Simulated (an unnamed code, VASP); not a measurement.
Timings for Al10Si10C10N10: HSE06 and more

The system is an interface cell of composition Al10Si10C10N10. A run at the HSE06 level (40 atoms, 3×4×1 k mesh) finished in 22 s in the unnamed code, on one NVIDIA H100 GPU and 4 threads of an AMD EPYC 7R13 (Zen 3).

Cell: 40 atoms, edges of 5.110, 3.114 and 26.663 Å, angles of 90°. Single points with forces, populations and analysis of states, computed with the unnamed code. Settings: a 3×4×1 k mesh; no spin polarisation. Each run used one NVIDIA H100 GPU and 4 threads of an AMD EPYC 7R13 (Zen 3).

Method  Basis        Gap (eV)  Largest force (eV/Å)  Wall time
r²SCAN  PAW, 500 eV  3.10      0.046                 3.6 s
HSE06   PAW, 420 eV  3.64      0.060                 22 s

No cost ratio is given, since the runs differ in settings.

Another structure of this composition: 40 atoms, edges of 5.048, 3.076 and 26.813 Å, angles of 90°. Single points with forces and stress, run with VASP 6.6.1. Settings: no spin polarisation.

Method  Basis                       k mesh  Gap (eV)  Largest force (eV/Å)  Hardware                      Notes
PBEsol  PAW (Al, C, N, Si), 520 eV  4×6×1   2.34      0.015                 1 MPI rank, AMD EPYC (Zen 5)
r²SCAN  PAW (Al, C, N, Si), 580 eV  3×4×1   3.09      0.055                 1 MPI rank, Intel Xeon        also fields on a grid

The HSE06 run was launched with:
    dft run in.yaml --threads 4 --pin off --max-ram 42750MiB --runs-dir r --events-out ev --progress --plain --backend cuda --devices 0, --max-vram 37GiB

Times are wall-clock times, each measured once on a host shared with other jobs, which makes it rough. Other jobs may have used the GPU too. The times of the unnamed code are those of a development build of December 2026. Gaps lie between the cell's highest filled and lowest empty level on the k mesh. The results hold for the settings shown, and need not be converged.
